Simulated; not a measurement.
What LDA and CCSD(T) cost for AlGeSiNH6

AlGeSiNH6 (SMILES [SiH3][Al]1[NH][GeH2]1) has 10 atoms, and is taken here as neutral and with spin multiplicity 1. A run at the CCSD(T)/def2-TZVPP level (247 basis functions) took 68 s, on 4 threads of an Intel Xeon at 2.6 GHz. Every run below took under five minutes.

Neighbour distances include: Al–Ge 2.37 Å, Ge–N 1.91 Å, Al–Si 2.45 Å, Al–N 1.75 Å. Single points, computed with an electronic-structure code. Each run used 4 threads of an Intel Xeon at 2.6 GHz.

Method     Basis                       Energy (hartree)  Correlation energy (hartree)  HOMO–LUMO gap (eV)  Dipole (D)  Wall time  Notes
LDA        def2-TZVPP (247 functions)  −2661.46525       –                             3.25                –           1.1 s
BLYP-D4    def2-TZVPP (247 functions)  −2667.36817       –                             3.33                –           1.6 s
B97M-V     def2-TZVPP (247 functions)  −2666.79219       –                             3.61                –           6.0 s
r²SCAN-D4  def2-TZVPP (247 functions)  −2667.22842       –                             3.67                1.33        3.3 s      also forces
HSE06-D4   def2-TZVPP (247 functions)  −2666.74608       –                             4.21                –           2.9 s
LC-ωPBE    def2-TZVPP (247 functions)  −2666.83249       –                             9.35                –           2.3 s
PBE0-D4    def2-TZVPP (247 functions)  −2666.76167       –                             4.96                –           2.5 s
B2PLYP     def2-TZVPP (247 functions)  −2666.66567       –                             –                   –           4.4 s      20 frozen orbitals
MP2        def2-QZVPP (466 functions)  −2665.21117       −0.96060                      –                   –           16 s       20 frozen orbitals
RPA@PBE    def2-TZVPP (247 functions)  −2665.26105       −1.14343                      –                   –           3.8 s      20 frozen orbitals
CCSD(T)    def2-TZVPP (247 functions)  −2664.92845       −0.73822                      –                   –           68 s       20 frozen orbitals

On like hardware and at like settings, B2PLYP/def2-TZVPP took about 4.0 times as long as LDA/def2-TZVPP, RPA@PBE/def2-TZVPP about 3.4 times and CCSD(T)/def2-TZVPP about 61 times. No ratio to LDA/def2-TZVPP is drawn for r²SCAN-D4/def2-TZVPP or MP2/def2-QZVPP, since the runs differ in settings.

The CCSD(T)/def2-TZVPP run was launched with:
    dft run in.yaml --threads 4 --pin off --events-out ev --progress --plain --max-ram 10444MiB

Times are wall-clock times, each measured once on a host shared with other jobs, which makes it rough. The times of the program are those of a development build of December 2026. Unless noted, its times include a search for a lower state from other starts. The results hold for the settings shown, and need not be converged.
